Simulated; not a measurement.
# What PBE and MP2 cost for C2F3S

C2F3S has 6 atoms, and is taken here with a charge of +1 and with spin multiplicity 1. A run at the MP2/aug-cc-pVDZ level (142 basis functions) needed 7.5 s, on 1 thread of an Intel Xeon at 2.7 GHz.

Neighbour distances: C–S 1.49 Å, C–F 1.32 Å, C–C 1.51 Å. Single points, computed with an electronic-structure code. Settings: aug-cc-pVDZ (142 functions). Hardware for each run: 1 thread of an Intel Xeon at 2.7 GHz.

| Method | Energy (hartree) | Correlation energy (hartree) | Wall time | Notes |
| --- | --- | --- | --- | --- |
| BLYP-D4 | −773.57379 | – | 6.3 s |  |
| PBE-D3(BJ)-ATM | −773.07331 | – | 3.3 s |  |
| LC-ωPBE | −773.24950 | – | 6.9 s |  |
| r²SCAN50-D3(BJ) | −773.28893 | – | 8.4 s |  |
| ωB97M-V | −773.49615 | – | 13 s |  |
| MP2 | −772.25793 | −0.99607 | 7.5 s | 10 frozen orbitals |

With matching settings and hardware, ωB97M-V took about 4.0 times as long as PBE-D3(BJ)-ATM, and MP2 about 2.3 times.

The MP2 run was launched with `dft run job.yaml --threads 1 --pin off --max-ram 2610MiB --events-out events.jsonl --progress --plain --runs-dir runs`.

Each time is the wall time of a single run on a host shared with other jobs, which makes it rough. The program was a development build of December 2026, and later builds may differ in speed. Unless noted, its times include a search for a lower state from other starts. The results hold for the settings shown, and need not be converged.
